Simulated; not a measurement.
# The cost of calculations on CH3BiCl2O

CH3BiCl2O (SMILES [Cl-].[OH][BiH+]=[CH]Cl) has 8 atoms, and is taken here as neutral and with spin multiplicity 1. A run at the CCSD(T)/def2-SVP level (105 basis functions) finished in 9.9 s, on 2 threads of an Intel Xeon 6975P-C (Granite Rapids). Every run below took under a minute.

Neighbour distances include: Bi–O 2.09 Å, C–Bi 2.31 Å, C–Cl 1.63 Å, Bi–H 1.82 Å. No bond of normal length joins CH3BiClO and Cl, which come within 2.22 Å. Single points, run with an electronic-structure code. Settings: core potential. Hardware for each run: 2 threads of an Intel Xeon 6975P-C (Granite Rapids).
- MP2 (def2-TZVPP, 238 functions; 16 frozen orbitals): 11 s; energy −1248.21048 hartree, correlation energy −1.26509 hartree
- CCSD(T) (def2-SVP, 105 functions; 16 frozen orbitals): 9.9 s; energy −1247.28596 hartree, correlation energy −0.82554 hartree

No ratio is drawn from the two times, since the runs differ in settings.

The CCSD(T)/def2-SVP run was launched with `dft run input.yaml --threads 2 --pin off --max-ram 4350MiB --events-out events.jsonl --progress --plain --runs-dir runs`.

Each time is the wall time of a single run on a host shared with other jobs, which makes it rough. The times of the program are those of a development build of December 2026. Unless noted, its times include a search for a lower state from other starts. The results hold for the settings shown, and need not be converged.
